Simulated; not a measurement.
# The cost of calculations on ZrH3O2Cl2F

ZrH3O2Cl2F has 9 atoms, and is taken here as neutral and with spin multiplicity 1. A geometry optimisation at the PBE0/def2-SVP level (124 basis functions) needed 26 s, on 4 threads of an Arm Neoverse V1. Every run below took under a minute.

Neighbour distances at the start: Zr–Cl 2.35 to 2.49 Å, Zr–O 1.89 Å, F–H 0.93 Å, O–H 0.96 Å. No bond of normal length joins ZrH2O2Cl2 and HF, which come within 2.57 Å. Geometry optimisation, computed with an electronic-structure code. Settings: def2-SVP (124 functions); core potential. PBE0 took 26 s on 4 threads of an Arm Neoverse V1. Result: energy −1218.80739 hartree, dipole 4.10 D.

Neighbour distances at the start: Zr–Cl 2.36 Å, Zr–O 1.89 to 2.02 Å, F–H 0.93 Å, O–H 0.96 to 0.97 Å. No bond of normal length joins ZrH2O2Cl2 and HF, which come within 2.20 Å. Geometry optimisation, run with an electronic-structure code. Settings: def2-SVP (124 functions); core potential. r²SCAN-D4 took 46 s on 4 threads of an Arm Neoverse V2. Result: energy −1219.24084 hartree, dipole 3.76 D.

The PBE0 run was launched with `dft run input.yaml --threads 4 --pin off --max-ram 5120MiB --backend cpu --events-out ev --progress --plain --runs-dir out`.

Times are wall-clock times, each measured once on a shared host, where other jobs can slow it. The program was a development build of December 2026, and later builds may differ in speed. Unless noted, its times include a search for a lower state from other starts. The results hold for the settings shown, and need not be converged.
